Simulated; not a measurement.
How long does CCSD(T) take for LiAlHOF?

LiAlHOF has 5 atoms, and is taken here as neutral and with spin multiplicity 1. A run at the CCSD(T)/def2-TZVPP level (137 basis functions) needed 16 s, on 2 threads of an Arm Neoverse V1. Every run below took under a minute.

Neighbour distances include: Al–F 1.73 Å, Al–O 1.65 Å, Li–Al 2.43 Å, Li–F 2.07 Å. Single points, run with an electronic-structure code. Settings: def2-TZVPP (137 functions). Each one ran with 2 threads of an Arm Neoverse V1.

Method     Energy (hartree)  Correlation energy (hartree)  HOMO–LUMO gap (eV)  Wall time  Notes
PBE-D4     −425.54017        –                             –                   1.2 s
r²SCAN-D4  −425.76635        –                             –                   3.3 s
B3LYP-D4   −425.91164        –                             –                   1.8 s
PBE0-D4    −425.56091        –                             6.42                1.6 s
ωB97M-V    −425.80815        –                             –                   6.0 s
CCSD(T)    −425.14731        −0.64586                      –                   16 s       7 frozen orbitals

At the same numerical settings on the same kind of machine, r²SCAN-D4 took about 2.6 times as long as PBE-D4, ωB97M-V about 4.8 times and CCSD(T) about 12 times.

The CCSD(T) run was launched with:
    dft run in.yaml --threads 2 --pin off --events-out ev --progress --plain --max-ram 4352MiB

Each time is the wall time of a single run on a host shared with other jobs, which makes it rough. The program was a development build of December 2026, and later builds may differ in speed. Unless noted, its times include a search for a lower state from other starts. Results belong to these settings; their convergence is not shown here.
